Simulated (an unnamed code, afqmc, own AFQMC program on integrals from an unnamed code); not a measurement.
# Timings for C2H7Si: PBE, CCSD(T) and more

C2H7Si (SMILES CC[SiH2]) has 10 atoms, and is taken here as neutral and with spin multiplicity 2. A run at the CCSD(T)/def2-QZVPP level (394 basis functions) took 68 s in the unnamed code, on one NVIDIA H100 GPU and 2 threads of an AMD EPYC 7R13 (Zen 3).

Neighbour distances: Si–C 1.88 Å, C–C 1.53 Å, Si–H 1.49 Å, C–H 1.09 Å. Single points, computed with the unnamed code. Settings: unrestricted.

| Method | Basis | Energy (hartree) | Correlation energy (hartree) | Dipole (D) | Wall time | Hardware | Notes |
| --- | --- | --- | --- | --- | --- | --- | --- |
| LDA | def2-TZVPP (202 functions) | −367.95042 | – | – | 2.1 s | 2 threads, AMD EPYC 7R13 (Zen 3) |  |
| revPBE-D4 | def2-TZVPP (202 functions) | −369.83911 | – | – | 3.2 s | 2 threads, AMD EPYC 7R13 (Zen 3) |  |
| B97M-V | def2-TZVPP (202 functions) | −369.82811 | – | – | 12 s | 2 threads, AMD EPYC 7R13 (Zen 3) |  |
| r²SCAN-D4 | def2-TZVPP (202 functions) | −369.82538 | – | 1.07 | 6.5 s | 2 threads, AMD EPYC 7R13 (Zen 3) | also forces |
| HSE06-D4 | def2-TZVPP (202 functions) | −369.67103 | – | – | 4.4 s | 2 threads, AMD EPYC 7R13 (Zen 3) |  |
| PBE0-D4 | def2-TZVPP (202 functions) | −369.68362 | – | – | 3.9 s | 2 threads, AMD EPYC 7R13 (Zen 3) |  |
| r²SCANh-D4 | def2-TZVPP (202 functions) | −369.82196 | – | – | 6.0 s | 2 threads, AMD EPYC 7R13 (Zen 3) |  |
| B2PLYP | def2-TZVPP (202 functions) | −369.69785 | – | – | 6.5 s | 2 threads, AMD EPYC 7R13 (Zen 3) | 7 frozen orbitals |
| RPA@PBE | def2-TZVPP (202 functions) | −369.55498 | −0.84698 | – | 4.9 s | 2 threads, AMD EPYC 7R13 (Zen 3) | 7 frozen orbitals |
| CCSD(T) | def2-TZVPP (202 functions) | −369.27318 | −0.53002 | – | 9.0 s | 1 × NVIDIA H100 + 2 threads, AMD EPYC 7R13 (Zen 3) | 7 frozen orbitals |
| CCSD(T) | def2-QZVPP (394 functions) | −369.31184 | −0.55586 | – | 68 s | 1 × NVIDIA H100 + 2 threads, AMD EPYC 7R13 (Zen 3) | 7 frozen orbitals |

No ratio to LDA/def2-TZVPP is drawn for the higher levels, because of different hardware or settings or searches for a lower state.

Another geometry was used too. Neighbour distances: Si–C 1.89 Å, C–C 1.53 Å, Si–H 1.50 Å, C–H 1.10 to 1.11 Å. Single point, run with afqmc (an in-house AFQMC program). Settings: def2-TZVP (141 functions); unrestricted; 19 correlated electrons; integrals made beforehand. AFQMC/CISD (phaseless, with the CISD trial state; statistical error 0.26 millihartree) on one NVIDIA H100 GPU and 2 threads of an AMD EPYC 7R13 (Zen 3). Result: energy −369.25363 hartree.

Neighbour distances: Si–C 1.88 Å, C–C 1.53 Å, Si–H 1.49 Å, C–H 1.09 Å. Single points, computed with the unnamed code. Settings: unrestricted. Hardware for each run: 1 thread of an Arm Neoverse N1.

| Method | Basis | Energy (hartree) | Correlation energy (hartree) | Dipole (D) | Wall time | Notes |
| --- | --- | --- | --- | --- | --- | --- |
| PBE | def2-SVP (81 functions) | −369.43795 | – | 1.02 | 18 s | also forces |
| HF | def2-SVP (81 functions) | −368.55450 | – | 0.84 | 8.1 s | also forces |
| MP2 | cc-pVDZ (81 functions) | −369.08529 | −0.38041 | – | 1.8 s | 7 frozen orbitals |

No ratio to PBE/def2-SVP is drawn for MP2/cc-pVDZ, since the runs differ in settings.

The CCSD(T)/def2-QZVPP run was launched with `dft run in.yaml --threads 2 --pin off --events-out ev --progress --plain --max-ram 32768MiB --backend cuda --devices 0, --max-vram 18GiB`.

Each time is the wall time of a single run on a shared host, where other jobs can slow it. Other jobs may have used the GPU too. The times of the unnamed code are those of a development build of December 2026. Unless noted, its times include a search for a lower state from other starts. Results belong to these settings; their convergence is not shown here.
